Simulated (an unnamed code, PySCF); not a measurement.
# What PBE and CCSD(T) cost for C8H12Si

C8H12Si has 21 atoms, and is taken here as neutral and with spin multiplicity 1. A run at the CCSD(T)/def2-SVP level (190 basis functions) needed 16 s in the unnamed code, on one NVIDIA H100 GPU and 2 threads of an AMD EPYC 7R13 (Zen 3), building on an earlier run.

Neighbour distances: Si–C 1.88 Å, C–C 1.34 Å, C–H 1.10 Å. Single points, computed with the unnamed code. Settings: no search from other starts.

| Method | Basis | Energy (hartree) | Correlation energy (hartree) | HOMO–LUMO gap (eV) | Dipole (D) | Wall time | Hardware | Notes |
| --- | --- | --- | --- | --- | --- | --- | --- | --- |
| PBE-D4 | def2-TZVP (357 functions) | −601.04512 | – | 4.53 | 0.04 | 5.5 s | 4 threads, Arm Neoverse V2 | started from an earlier run; also forces |
| r²SCAN-D4 | def2-TZVP (357 functions) | −601.38905 | – | 4.91 | – | 8.5 s | 4 threads, Arm Neoverse V2 | started from an earlier run |
| HF | STO-3G (61 functions) | −591.69097 | – | 16.32 | – | 0.25 s | 4 threads, Arm Neoverse V2 |  |
| LC-ωPBE | def2-TZVP (357 functions) | −601.27989 | – | 11.52 | – | 5.5 s | 4 threads, Arm Neoverse V2 | started from an earlier run |
| PBE0-D4 | def2-TZVP (357 functions) | −601.10876 | – | 6.59 | – | 8.5 s | 4 threads, Arm Neoverse V2 | started from an earlier run |
| ωB97M-V | def2-TZVP (357 functions) | −601.43458 | – | 10.80 | – | 20 s | 4 threads, Arm Neoverse V2 | started from an earlier run |
| B2PLYP | def2-TZVP (357 functions) | −601.18703 | – | – | – | 15 s | 4 threads, Arm Neoverse V2 | 13 frozen orbitals; started from an earlier run |
| MP2 | def2-TZVP (357 functions) | −600.28655 | −1.37490 | – | – | 11 s | 4 threads, Arm Neoverse V2 | 13 frozen orbitals; started from an earlier run |
| RPA@PBE | def2-TZVP (357 functions) | −601.11186 | −2.28958 | – | – | 14 s | 4 threads, Arm Neoverse V2 | 13 frozen orbitals; started from an earlier run |
| CCSD(T) | def2-SVP (190 functions) | −599.76983 | −1.30030 | – | – | 16 s | 1 × NVIDIA H100 + 2 threads, AMD EPYC 7R13 (Zen 3) | 13 frozen orbitals; started from an earlier run |

No ratio to PBE-D4/def2-TZVP is drawn for the higher levels, since the runs differ in hardware or settings. A busy host probably lengthened the run of CCSD(T)/def2-SVP.

Neighbour distances: Si–C 1.88 Å, C–C 1.34 Å, C–H 1.10 Å. NMR calculations, computed with PySCF 2.14.0 (with in-house routines). Settings: pcSseg-1 (220 functions); density fitting. Each one ran with 2 threads of an AMD EPYC 9R45 (Zen 5).

| Method | Mean C shielding (ppm) | Mean H shielding (ppm) | HOMO–LUMO gap (eV) | Notes |
| --- | --- | --- | --- | --- |
| KT2 | 49.7 | 25.08 | 4.64 |  |
| PBE0 | 39.8 | 24.93 | 6.71 | also field gradients and fields on a grid |

The CCSD(T)/def2-SVP run was launched with `dft run in.yaml --threads 2 --pin off --events-out ev --progress --plain --max-ram 32768MiB --backend cuda --devices 0, --max-vram 18GiB`.

Times are wall-clock times, each measured once on a shared host, where other jobs can slow it. Other jobs may have used the GPU too. The unnamed code was a development build of December 2026, and later builds may differ in speed. Results belong to these settings; their convergence is not shown here.
